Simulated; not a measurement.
# What HF and r²SCAN cost for NaCaSnHS

NaCaSnHS has 5 atoms, and is taken here as neutral and with spin multiplicity 3, which need not be its ground state. A run at the r²SCAN-D4/def2-SVP level (88 basis functions) finished in 4.2 s, on 2 threads of an Intel Xeon at 2.7 GHz. Every run below took under ten seconds.

Neighbour distances include: Ca–Sn 2.98 Å, Sn–S 2.47 Å, Na–Sn 3.05 Å, Ca–S 2.64 Å. Single points, computed with an electronic-structure code. Settings: unrestricted. Hardware for each run: 2 threads of an Intel Xeon at 2.7 GHz.
- r²SCAN-D4 (def2-SVP, 88 functions; no search from other starts; core potential): 4.2 s; energy −1452.75936 hartree
- HF (STO-3G, 59 functions): 3.6 s; energy −7186.84911 hartree

No ratio is drawn from the two times, since the runs differ in settings.

The r²SCAN-D4/def2-SVP run was launched with `dft run input.yaml --threads 2 --pin off --max-ram 4350MiB --events-out events.jsonl --progress --plain --runs-dir runs`.

Times are wall-clock times, each measured once on a shared host, where other jobs can slow it. The program was a development build of December 2026, and later builds may differ in speed. Unless noted, its times include a search for a lower state from other starts. Results belong to these settings; their convergence is not shown here.
